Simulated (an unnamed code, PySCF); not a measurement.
# Timings for C4H12GeO: r²SCAN and more

C4H12GeO (SMILES CC[CH2][GeH2][O]C) has 18 atoms, and is taken here as neutral and with spin multiplicity 1.

Neighbour distances include: Ge–O 1.77 Å, Ge–C 1.99 Å, C–O 1.41 Å, C–C 1.52 Å. Single points, run with the unnamed code. Each run used 4 threads of an Intel Xeon 6975P-C (Granite Rapids).
- r²SCAN-D4 (def2-SVP, 162 functions; no search from other starts): 1.1 s; energy −2311.29473 hartree
- HF (STO-3G, 55 functions): 0.20 s; energy −2282.25091 hartree

No cost ratio is given, since the runs differ in settings.

Another geometry was used too. Neighbour distances include: Ge–O 1.79 Å, Ge–C 1.95 Å, C–O 1.39 Å, C–C 1.52 to 1.53 Å. NMR calculation, computed with PySCF 2.14.0 (with in-house routines). Settings: pcSseg-1 (186 functions); density fitting; ωB97X-D. Result: mean C shielding 157.7 ppm, mean H shielding 29.01 ppm, HOMO–LUMO gap 11.98 eV.

The r²SCAN-D4/def2-SVP run was launched with `dft run input.yaml --threads 4 --pin off --max-ram 7830MiB --events-out events.jsonl --progress --plain --runs-dir runs`.

Times are wall-clock times, each measured once on a host shared with other jobs, which makes it rough. The times of the unnamed code are those of a development build of December 2026. Unless noted, its times include a search for a lower state from other starts. The results hold for the settings shown, and need not be converged.
